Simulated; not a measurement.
# How long does PBE0 take for Ti6?

Ti6 has 6 atoms, and is taken here with a charge of −1 and with spin multiplicity 4, which need not be its ground state. A run at the PBE0-D4/def2-SVP level (186 basis functions) needed 1.9 min, on 4 threads of an Arm Neoverse V1, building on an earlier run.

Neighbour distances: Ti–Ti 2.44 to 3.02 Å. Single points, computed with an electronic-structure code. Settings: def2-SVP (186 functions); unrestricted; no search from other starts; started from an earlier run. Each one ran with 4 threads of an Arm Neoverse V1.
- PBE-D4: 39 s; energy −5094.68333 hartree
- PBE0-D4: 1.9 min; energy −5094.62692 hartree

No ratio is drawn from the two times, because of a start from an earlier run. The highest filled level lies above zero in at least one run, where the extra charge is then held only by the finite basis. ⟨S²⟩ of the unrestricted determinant reaches 6.55, against 3.75 for a pure spin state.

The PBE0-D4 run was launched with `dft run in.yaml --threads 4 --pin off --events-out ev --progress --plain --max-ram 4787MiB`.

Each time is the wall time of a single run on a host shared with other jobs, which makes it rough. The times of the program are those of a development build of December 2026. Results belong to these settings; their convergence is not shown here.
